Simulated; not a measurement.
# Nb at 3 levels of theory: results, times and hardware

The system is a periodic cell of composition Nb. A run at the r²SCAN level (32 atoms, 2×2×2 k mesh) finished in 3.0 s, on 8 threads of an AMD EPYC 9R45 (Zen 5). Every run below took under ten seconds.

Cell: 32 atoms, space group Im-3m, edges of 9.358 Å, angles of 60°, 18.11 Å³ per atom. Single points with forces and stress, run with an electronic-structure code. Settings: a 2×2×2 k mesh; no spin polarisation.
- PBE (plane waves to 420 eV with PAW (an earlier set)): 2.0 s on one NVIDIA H100 GPU and 2 threads of an AMD EPYC 7R13 (Zen 3); no gap, pressure −0.2 GPa
- PBEsol (plane waves to 420 eV with PAW (an earlier set)): 4.2 s on one NVIDIA H100 GPU and 2 threads of an AMD EPYC 7R13 (Zen 3); no gap, pressure −6.2 GPa
- r²SCAN (plane waves to 500 eV with PAW (an earlier set)): 3.0 s on 8 threads of an AMD EPYC 9R45 (Zen 5); no gap, pressure −1.6 GPa
- r²SCAN (plane waves to 500 eV with PAW (an earlier set)): 2.6 s on one NVIDIA H100 GPU and 2 threads of an AMD EPYC 7R13 (Zen 3); no gap, pressure −1.6 GPa

No ratio to PBE is drawn for r²SCAN (CPU) or r²SCAN (GPU), since the runs differ in hardware or settings.

The r²SCAN (CPU) run was launched with `dft run input.yaml --threads 8 --pin off --max-ram 18841MiB --backend cpu --events-out ev --progress --plain --runs-dir out`.

Times are wall-clock times, each measured once on a shared host, where other jobs can slow it. Other jobs may have used the GPU too. The program was a development build of December 2026, and later builds may differ in speed. The results hold for the settings shown, and need not be converged.
